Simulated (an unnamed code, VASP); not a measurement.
Timings for LiCl: PBE, HSE06 and more

The system is a slab of composition LiCl. A run at the HSE06 level (2 atoms, 6×6×1 k mesh) took 31 s in the unnamed code, on one NVIDIA H100 GPU and 2 threads of an AMD EPYC 7R13 (Zen 3).

Cell: 2 atoms, edges of 3.947, 3.947 and 24.600 Å, angles of 90°, 90° and 120°. Single points with forces, stress and bands on a path, run with the unnamed code. Settings: no spin polarisation.

Method  Basis        k mesh   Gap (eV)  Wall time  Hardware
PBE     PAW, 420 eV  12×12×1  5.96      4.4 s      2 threads, AMD EPYC 7R13 (Zen 3)
r²SCAN  PAW, 500 eV  12×12×1  6.80      7.7 s      2 threads, AMD EPYC 7R13 (Zen 3)
HSE06   PAW, 420 eV  6×6×1    7.19      31 s       1 × NVIDIA H100 + 2 threads, AMD EPYC 7R13 (Zen 3)
PBE0    PAW, 420 eV  6×6×1    7.90      28 s       1 × NVIDIA H100 + 2 threads, AMD EPYC 7R13 (Zen 3)

No ratio to PBE is drawn for r²SCAN, HSE06 or PBE0, since the runs differ in hardware or settings.

Another structure of this composition, at the start: 2 atoms, edges of 3.957, 3.957 and 24.600 Å, angles of 90°, 90° and 120°. Relaxations of the atoms and part of the cell, run with the unnamed code. Settings: a 6×6×1 k mesh; no spin polarisation. Each one ran with one NVIDIA H100 GPU and 2 threads of an AMD EPYC 7R13 (Zen 3).

Method  Basis        Gap (eV)  Wall time
PBEsol  PAW, 420 eV  6.03      13 s
r²SCAN  PAW, 500 eV  6.80      12 s

No ratio is drawn from the two times, since the runs differ in settings.

Cell: 2 atoms, edges of 3.947, 3.947 and 24.600 Å, angles of 90°, 90° and 120°. Single points with forces and stress, run with VASP 6.6.1. Settings: no spin polarisation. Hardware for each run: 1 MPI rank on an Intel Xeon.

Method  Basis                    k mesh   Gap (eV)  Notes
PBE     PAW (Cl, Li_sv), 650 eV  12×12×1  5.96
r²SCAN  PAW (Cl, Li_sv), 720 eV  6×6×1    6.83      also fields on a grid
HSE06   PAW (Cl, Li_sv), 650 eV  6×6×1    7.17

r²SCAN and HSE06 include a first step with PBE.

Each step of the HSE06 (VASP) run was launched with:
    mpirun -np 1 vasp_std > vasp.out

Times are wall-clock times, each measured once on a shared host, where other jobs can slow it. Other jobs may have used the GPU too. The unnamed code was a development build of December 2026, and later builds may differ in speed. Gaps lie between the cell's highest filled and lowest empty level on the k mesh. Results belong to these settings; their convergence is not shown here.
